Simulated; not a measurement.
# Timings for LiAgI2: PBE, HSE06 and more

The system is a crystal of composition LiAgI2. A run at the HSE06 level (4 atoms, 4×4×4 k mesh) needed 3.2 min, on 2 threads of an Arm Neoverse N1. Every run below took under five minutes.

Cell: 4 atoms, space group P4/mmm, edges of 4.310, 4.310 and 6.106 Å, angles of 90°, 28.35 Å³ per atom. Single points with forces, stress and bands on a path, run with an electronic-structure code. Settings: no spin polarisation. Each one ran with 2 threads of an Arm Neoverse N1.

| Method | Basis | k mesh | Gap (eV) | Pressure (GPa) | Wall time | Notes |
| --- | --- | --- | --- | --- | --- | --- |
| PBE | PAW, 420 eV | 6×6×4 | 0.63 | 0.3 | 13 s |  |
| r²SCAN | PAW, 500 eV | 6×6×4 | 1.15 | 0.0 | 19 s | also fields on a grid |
| HSE06 | PAW, 420 eV | 4×4×4 | 1.77 | 0.1 | 3.2 min |  |
| PBE0 | PAW, 420 eV | 4×4×4 | 2.44 | 0.1 | 3.2 min |  |

No ratio to PBE is drawn for r²SCAN, HSE06 or PBE0, since the runs differ in settings.

Starting cell: 4 atoms, space group P4/mmm, edges of 4.324, 4.324 and 6.126 Å, angles of 90°, 28.64 Å³ per atom. Relaxation of cell and atoms, run with an electronic-structure code. Settings: plane waves to 500 eV with PAW; a 6×6×4 k mesh; no spin polarisation. r²SCAN took 45 s on 2 threads of an Arm Neoverse N1. Result: relaxed volume 28.35 Å³/atom, gap 1.15 eV.

The HSE06 run was launched with `dft run input.yaml --threads 2 --pin off --max-ram 2211MiB --backend cpu --events-out ev --progress --plain --runs-dir out`.

Each time is the wall time of a single run on a host shared with other jobs, which makes it rough. The times of the program are those of a development build of December 2026. Gaps are read on the k mesh, which can miss the band edges. Results belong to these settings; their convergence is not shown here.
